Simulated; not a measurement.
# Timings for CH3NaSi2: PBE, CCSD(T) and more

CH3NaSi2 has 7 atoms, and is taken here as neutral and with spin multiplicity 1. A run at the CCSD(T)/def2-TZVPP level (189 basis functions) finished in 62 s, on 2 threads of an Arm Neoverse V1. Every run below took under five minutes.

Neighbour distances include: Si–Si 2.33 Å, Na–Si 3.24 Å, Si–C 1.68 Å, Na–C 2.23 Å. Single points, run with an electronic-structure code. Settings: def2-TZVPP (189 functions). Hardware for each run: 2 threads of an Arm Neoverse V1.

| Method | Energy (hartree) | Correlation energy (hartree) | HOMO–LUMO gap (eV) | Wall time | Notes |
| --- | --- | --- | --- | --- | --- |
| PBE-D4 | −780.62225 | – | – | 2.4 s |  |
| r²SCAN-D4 | −780.97322 | – | – | 5.5 s |  |
| B3LYP-D4 | −781.14507 | – | – | 3.7 s |  |
| PBE0-D4 | −780.68286 | – | 3.83 | 3.2 s |  |
| ωB97M-V | −780.99448 | – | – | 14 s |  |
| CCSD(T) | −779.85291 | −0.64887 | – | 62 s | 12 frozen orbitals |

On like hardware and at like settings, r²SCAN-D4 took about 2.3 times as long as PBE-D4, ωB97M-V about 5.6 times and CCSD(T) about 26 times.

The CCSD(T) run was launched with `dft run in.yaml --threads 2 --pin off --events-out ev --progress --plain --max-ram 4352MiB`.

Times are wall-clock times, each measured once on a host shared with other jobs, which makes it rough. The times of the program are those of a development build of December 2026. Unless noted, its times include a search for a lower state from other starts. The results hold for the settings shown, and need not be converged.
